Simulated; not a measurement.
# What r²SCAN and PBE0 cost for C2H8MgSi

C2H8MgSi (SMILES C[SiH2][CH2][MgH]) has 12 atoms, and is taken here as neutral and with spin multiplicity 3, which need not be its ground state. A run at the PBE0/def2-TZVPD level (224 basis functions) took 35 s, on 2 threads of an Arm Neoverse V1. Every run below took under a minute.

Neighbour distances include: Si–C 1.86 to 1.88 Å, Mg–C 2.10 Å, Si–H 1.51 Å, Mg–H 1.70 Å. Single point, computed with an electronic-structure code. Settings: def2-TZVPD (224 functions); unrestricted. PBE0 took 35 s on 2 threads of an Arm Neoverse V1. Result: energy −570.12875 hartree.

Another geometry was used too. Neighbour distances include: Si–C 1.86 to 1.89 Å, Mg–C 2.10 Å, Si–H 1.50 Å, Mg–H 1.71 Å. Single point, run with an electronic-structure code. Settings: def2-SVP (104 functions); unrestricted; no search from other starts. r²SCAN-D4 took 6.9 s on 2 threads of an Arm Neoverse V1. Result: energy −570.09253 hartree.

The PBE0/def2-TZVPD run was launched with `dft run input.yaml --threads 2 --pin off --max-ram 4350MiB --events-out events.jsonl --progress --plain --runs-dir runs`.

Times are wall-clock times, each measured once on a shared host, where other jobs can slow it. The program was a development build of December 2026, and later builds may differ in speed. Unless noted, its times include a search for a lower state from other starts. The results hold for the settings shown, and need not be converged.
